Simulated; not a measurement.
# The cost of calculations on CH14F2O3Si4

CH14F2O3Si4 has 24 atoms, and is taken here as neutral and with spin multiplicity 1. A run at the CCSD(T)/def2-TZVPP level (550 basis functions) took 46 s, on one NVIDIA H100 GPU and 11 threads of an AMD EPYC 7R13 (Zen 3).

Neighbour distances include: Si–O 1.61 to 1.67 Å, Si–C 1.83 Å, Si–H 1.48 to 1.49 Å, F–H 0.94 to 0.96 Å. No bond of normal length joins CH12O3Si4, HF and HF, which come within 1.55 Å. Single points, computed with an electronic-structure code.

| Method | Basis | Energy (hartree) | Correlation energy (hartree) | HOMO–LUMO gap (eV) | Wall time | Hardware | Notes |
| --- | --- | --- | --- | --- | --- | --- | --- |
| LDA | def2-TZVPP (550 functions) | −1622.44102 | – | – | 6.5 s | 1 × NVIDIA H100 + 11 threads, AMD EPYC 7R13 (Zen 3) |  |
| PBE-D4 | def2-TZVPP (550 functions) | −1629.32616 | – | – | 5.5 s | 1 × NVIDIA H100 + 11 threads, AMD EPYC 7R13 (Zen 3) |  |
| B97M-V | def2-TZVPP (550 functions) | −1629.99072 | – | – | 6.5 s | 1 × NVIDIA H100 + 11 threads, AMD EPYC 7R13 (Zen 3) |  |
| r²SCAN-D4 | def2-TZVPP (550 functions) | −1630.10991 | – | – | 6.0 s | 1 × NVIDIA H100 + 11 threads, AMD EPYC 7R13 (Zen 3) |  |
| HF | STO-3G (80 functions) | −1605.69138 | – | – | 0.76 s | 11 threads, AMD EPYC 7R13 (Zen 3) |  |
| B3LYP-D4 | def2-TZVPP (550 functions) | −1630.56581 | – | – | 5.5 s | 1 × NVIDIA H100 + 11 threads, AMD EPYC 7R13 (Zen 3) |  |
| PBE0-D4 | def2-TZVPP (550 functions) | −1629.46138 | – | 8.44 | 5.5 s | 1 × NVIDIA H100 + 11 threads, AMD EPYC 7R13 (Zen 3) |  |
| ωB97M-V | def2-TZVPP (550 functions) | −1630.18897 | – | – | 3.7 s | 1 × NVIDIA H100 + 11 threads, AMD EPYC 7R13 (Zen 3) |  |
| PBE-QIDH | def2-TZVPP (550 functions) | −1629.06417 | – | – | 5.5 s | 1 × NVIDIA H100 + 11 threads, AMD EPYC 7R13 (Zen 3) | 26 frozen orbitals |
| MP2 | def2-QZVPP (1042 functions) | −1627.95491 | −2.07978 | – | 9.5 s | 1 × NVIDIA H100 + 11 threads, AMD EPYC 7R13 (Zen 3) | 26 frozen orbitals |
| RPA@PBE | def2-TZVPP (550 functions) | −1628.81298 | −3.13966 | – | 8.0 s | 1 × NVIDIA H100 + 11 threads, AMD EPYC 7R13 (Zen 3) | 26 frozen orbitals |
| CCSD(T) | def2-TZVPP (550 functions) | −1627.88457 | −2.06993 | – | 46 s | 1 × NVIDIA H100 + 11 threads, AMD EPYC 7R13 (Zen 3) | 26 frozen orbitals |

No ratio to PBE-D4/def2-TZVPP is drawn for the higher levels, because of different settings or a GPU on a shared host.

The CCSD(T)/def2-TZVPP run was launched with `dft run in.yaml --threads 11 --pin off --events-out ev --progress --plain --max-ram 174080MiB --backend cuda --devices 0, --max-vram 75GiB`.

Each time is the wall time of a single run on a host shared with other jobs, which makes it rough. The program was a development build of December 2026, and later builds may differ in speed. Unless noted, its times include a search for a lower state from other starts. Results belong to these settings; their convergence is not shown here.
